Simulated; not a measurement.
# IrPb at 3 levels of theory: results, times and hardware

The system is a crystal of composition IrPb. A run at the r²SCAN level (4 atoms, 10×10×7 k mesh) needed 35 s, on 1 thread of an Intel Xeon 6975P-C (Granite Rapids). Every run below took under a minute.

Cell: 4 atoms, space group P6_3/mmc, edges of 4.197, 4.197 and 5.676 Å, angles of 90°, 90° and 120°, 21.64 Å³ per atom. Single points with forces, stress, bands on a path, DOS, Bader charges and populations, run with an electronic-structure code. Settings: plane waves to 420 eV with PAW; a 12×12×6 k mesh; no spin polarisation. Each run used 1 thread of an Arm Neoverse V2.

| Method | Gap (eV) | Pressure (GPa) | Wall time | Notes |
| --- | --- | --- | --- | --- |
| PBE | none | 0.0 | 52 s |  |
| PBEsol | none | −5.8 | 52 s | also fields on a grid |

No cost ratio is given, since the runs differ in settings.

Another cell: 4 atoms, space group P6_3/mmc, edges of 4.198, 4.198 and 5.676 Å, angles of 90°, 90° and 120°, 21.65 Å³ per atom. Single point with forces, stress, bands on a path, DOS, Bader charges, populations, fields on a grid and field gradients, computed with an electronic-structure code. Settings: plane waves to 500 eV with PAW; a 10×10×7 k mesh; no spin polarisation. r²SCAN took 35 s on 1 thread of an Intel Xeon 6975P-C (Granite Rapids). Result: no gap, pressure −3.8 GPa.

The r²SCAN run was launched with `dft run input.yaml --threads 1 --pin off --max-ram 4096MiB --backend cpu --events-out ev --progress --plain --runs-dir out`.

Each time is the wall time of a single run on a shared host, where other jobs can slow it. The program was a development build of December 2026, and later builds may differ in speed. Results belong to these settings; their convergence is not shown here.
